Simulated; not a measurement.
# Timings for CH4BInSi: HF and r²SCAN

CH4BInSi has 8 atoms, and is taken here as neutral and with spin multiplicity 1. A run at the r²SCAN-D4/def2-SVP level (92 basis functions) finished in 6.9 s, on 1 thread of an AMD EPYC (Zen 3).

Neighbour distances include: In–Si 3.07 Å, In–C 2.39 Å, Si–C 1.74 Å, B–Si 1.98 Å. Single points, computed with an electronic-structure code. Each run used 1 thread of an AMD EPYC (Zen 3).
- r²SCAN-D4 (def2-SVP, 92 functions; no search from other starts; core potential): 6.9 s; energy −544.76041 hartree
- HF (STO-3G, 50 functions): 2.9 s; energy −6032.39428 hartree

No cost ratio is given, since the runs differ in settings.

The r²SCAN-D4/def2-SVP run was launched with `dft run input.yaml --threads 1 --pin off --max-ram 2610MiB --events-out events.jsonl --progress --plain --runs-dir runs`.

Each time is the wall time of a single run on a host shared with other jobs, which makes it rough. The times of the program are those of a development build of December 2026. Unless noted, its times include a search for a lower state from other starts. The results hold for the settings shown, and need not be converged.
